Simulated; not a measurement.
# What PBE and r²SCAN cost for TiI2

The system is a crystal of composition TiI2. A run at the r²SCAN level (3 atoms, 8×8×2 k mesh) took 38 s, on 1 thread of an Arm Neoverse V2. Every run below took under five minutes.

Starting cell: 3 atoms, space group C2, edges of 3.623, 3.623 and 14.468 Å, angles of 92.5°, 92.5° and 119.8°, 54.72 Å³ per atom. Relaxation of cell and atoms, run with an electronic-structure code. Further output: populations. Settings: plane waves to 420 eV with PAW; a 6×6×2 k mesh; spin-polarised. PBE took 2.9 min on 1 thread of an Arm Neoverse V2. Result: relaxed volume 58.69 Å³/atom, gap 0.68 eV.

Another cell: 3 atoms, space group C2, edges of 3.760, 3.760 and 14.440 Å, angles of 92.6°, 92.6° and 120°, 58.70 Å³ per atom. Single point with forces and stress, run with an electronic-structure code. Settings: plane waves to 500 eV with PAW; an 8×8×2 k mesh; no spin polarisation. r²SCAN took 38 s on 1 thread of an Arm Neoverse V2. Result: gap 0.90 eV, pressure 0.0 GPa, largest force 0.017 eV/Å.

The r²SCAN run was launched with `dft run input.yaml --threads 1 --pin off --max-ram 2560MiB --backend cpu --events-out ev --progress --plain --runs-dir out`.

Times are wall-clock times, each measured once on a host shared with other jobs, which makes it rough. The program was a development build of December 2026, and later builds may differ in speed. Gaps are read on the k mesh, which can miss the band edges. Some runs may not have reached the lowest state. Results belong to these settings; their convergence is not shown here.
